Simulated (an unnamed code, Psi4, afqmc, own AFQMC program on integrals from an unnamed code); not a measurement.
# CF: results and run times by method

CF has 2 atoms, and is taken here as neutral and with spin multiplicity 2. A run at the AFQMC/CISD/def2-TZVP level (62 basis functions) finished in afqmc, on one NVIDIA H100 GPU and 2 threads of an AMD EPYC 7R13 (Zen 3), building on an earlier run.

Neighbour distances: C–F 1.32 Å. Single points, computed with the unnamed code.

| Method | Basis | Energy (hartree) | Correlation energy (hartree) | Wall time | Hardware | Notes |
| --- | --- | --- | --- | --- | --- | --- |
| BLYP | cc-pVDZ (28 functions) | −137.77306 | – | 0.39 s | 1 thread, AMD EPYC 7R13 (Zen 3) | unrestricted |
| PBE | cc-pVDZ (28 functions) | −137.64311 | – | 0.42 s | 1 thread, AMD EPYC 7R13 (Zen 3) | unrestricted |
| r²SCAN | cc-pVDZ (28 functions) | −137.72222 | – | 0.95 s | 1 thread, AMD EPYC 7R13 (Zen 3) | unrestricted |
| HF | cc-pVDZ (28 functions) | −137.17802 | – | 0.18 s | 1 thread, AMD EPYC 7R13 (Zen 3) | unrestricted |
| B3LYP | cc-pVDZ (28 functions) | −137.78791 | – | 0.40 s | 1 thread, AMD EPYC 7R13 (Zen 3) | unrestricted |
| PBE0 | cc-pVDZ (28 functions) | −137.64363 | – | 0.42 s | 1 thread, AMD EPYC 7R13 (Zen 3) | unrestricted |
| ωB97M-V | cc-pVDZ (28 functions) | −137.75225 | – | 1.1 s | 1 thread, AMD EPYC 7R13 (Zen 3) | unrestricted |
| B2PLYP | cc-pVDZ (28 functions) | −137.67923 | – | 0.39 s | 1 thread, AMD EPYC 7R13 (Zen 3) | 2 frozen orbitals; unrestricted |
| RPA@PBE | cc-pVDZ (28 functions) | −137.59714 | −0.44135 | 0.61 s | 1 thread, AMD EPYC 7R13 (Zen 3) | 2 frozen orbitals; unrestricted |
| CCSD(T) | cc-pVDZ (28 functions) | −137.47481 | −0.29679 | 0.76 s | 1 thread, AMD EPYC 7R13 (Zen 3) | 2 frozen orbitals; unrestricted |
| CCSD(T) | def2-QZVPP (114 functions) | −137.64398 | −0.40898 | 4.2 s | 1 × NVIDIA H100 + 2 threads, AMD EPYC 7R13 (Zen 3) | 2 frozen orbitals; unrestricted |
| CCSDT(Q) | cc-pVDZ (28 functions) | −137.47622 | −0.29820 | 6.0 s | 1 thread, AMD EPYC 7R13 (Zen 3) | 2 frozen orbitals; unrestricted |
| CCSDTQ | cc-pVDZ (28 functions) | −137.47612 | −0.29810 | 53 s | 1 × NVIDIA H100 + 2 threads, AMD EPYC 7R13 (Zen 3) | 2 frozen orbitals; unrestricted |
| full CI | 6-31G (18 functions) | −137.31752 | – | 3.2 min | 1 thread, Arm Neoverse V1 | 2 frozen orbitals; restricted open-shell |

No ratio to PBE/cc-pVDZ is drawn for the higher levels, because of different hardware or settings or searches for a lower state. CCSDTQ/cc-pVDZ lies 1.31 millihartree below CCSD(T)/cc-pVDZ.

Neighbour distances at the start: C–F 1.27 Å. Geometry optimisations, computed with the unnamed code. Settings: unrestricted.

| Method | Basis | Energy (hartree) | Correlation energy (hartree) | Dipole (D) | Wall time | Hardware | Notes |
| --- | --- | --- | --- | --- | --- | --- | --- |
| PBE-D4 | def2-TZVPP (62 functions) | −137.69681 | – | 0.86 | 6.3 s | 1 thread, Arm Neoverse N1 |  |
| r²SCAN-D4 | def2-TZVPP (62 functions) | −137.77512 | – | 0.83 | 14 s | 1 thread, Arm Neoverse N1 |  |
| B3LYP-D4 | def2-TZVPP (62 functions) | −137.84321 | – | 0.75 | 6.2 s | 1 thread, Arm Neoverse N1 |  |
| B2PLYP | def2-TZVPP (62 functions) | −137.75684 | – | – | 19 s | 1 thread, Arm Neoverse N1 | 2 frozen orbitals |
| MP2 | def2-TZVPP (62 functions) | −137.58153 | −0.34939 | – | 6.0 s | 1 thread, Arm Neoverse N1 | 2 frozen orbitals |
| CCSD(T) | cc-pV(T+d)Z | −137.60456 | −0.37986 | – | 13 s | 2 threads, Intel Xeon 6975P-C (Granite Rapids) | 2 frozen orbitals |

No ratio to PBE-D4/def2-TZVPP is drawn for the higher levels, because of different hardware or settings or possibly different numbers of steps.

Neighbour distances: C–F 1.27 Å. Single point, run with afqmc (an in-house AFQMC program). Settings: def2-TZVP (62 functions); unrestricted; 11 correlated electrons; integrals made beforehand. AFQMC/CISD (phaseless, with the CISD trial state; statistical error 0.18 millihartree) result: energy −137.61003 hartree.

Neighbour distances: C–F 1.27 Å. Single points, run with Psi4 1.11. Settings: cc-pVTZ (60 functions); unrestricted.

| Method | Energy (hartree) | Correlation energy (hartree) | Dipole (D) | Hardware | Notes |
| --- | --- | --- | --- | --- | --- |
| BLYP | −137.82128 | – | 0.93 | 1 thread, Intel Xeon at 2.5 GHz (Skylake/Cascade Lake) |  |
| TPSS | −137.84906 | – | 0.92 | 1 thread, Intel Xeon at 2.5 GHz (Skylake/Cascade Lake) |  |
| ωB97M-V | −137.79841 | – | 0.80 | 1 thread, Intel Xeon at 2.5 GHz (Skylake/Cascade Lake) |  |
| B2PLYP | −137.75005 | – | – | 1 thread, Intel Xeon at 2.5 GHz (Skylake/Cascade Lake) | 2 frozen orbitals; density fitting for correlation |
| MP2 | −137.57712 | −0.35208 | – | 1 thread, Intel Xeon at 2.5 GHz (Skylake/Cascade Lake) | 2 frozen orbitals |
| MP3 | −137.58309 | −0.35805 | – | 1 thread, AMD EPYC 9B14 (Zen 4) | 2 frozen orbitals |
| CCSD(T) | −137.60448 | −0.37943 | – | 1 thread, Intel Xeon at 2.5 GHz (Skylake/Cascade Lake) | 2 frozen orbitals |

MP2 gives 93 % of the correlation energy of CCSD(T).

The AFQMC/CISD/def2-TZVP run was launched with `afqmc ham --method phaseless --trial cisd --walkers 4000 --populations 20 --least-time 60 --time-step 0.005 --steps-per-block 50 --equilibration-blocks 28 --max-blocks 4000 --target-error 0.0002 --factor-cut 1e-05 --start spin_pure --seed 9165 --release-times 0.24,0.51,0.99,1.62,2.4 --release-step 0.03 --release-every 3 --taylor-order 6`.

Each time is the wall time of a single run on a host shared with other jobs, which makes it rough. Other jobs may have used the GPU too. The unnamed code was a development build of December 2026, and later builds may differ in speed. Unless noted, its times include a search for a lower state from other starts. Results belong to these settings; their convergence is not shown here.
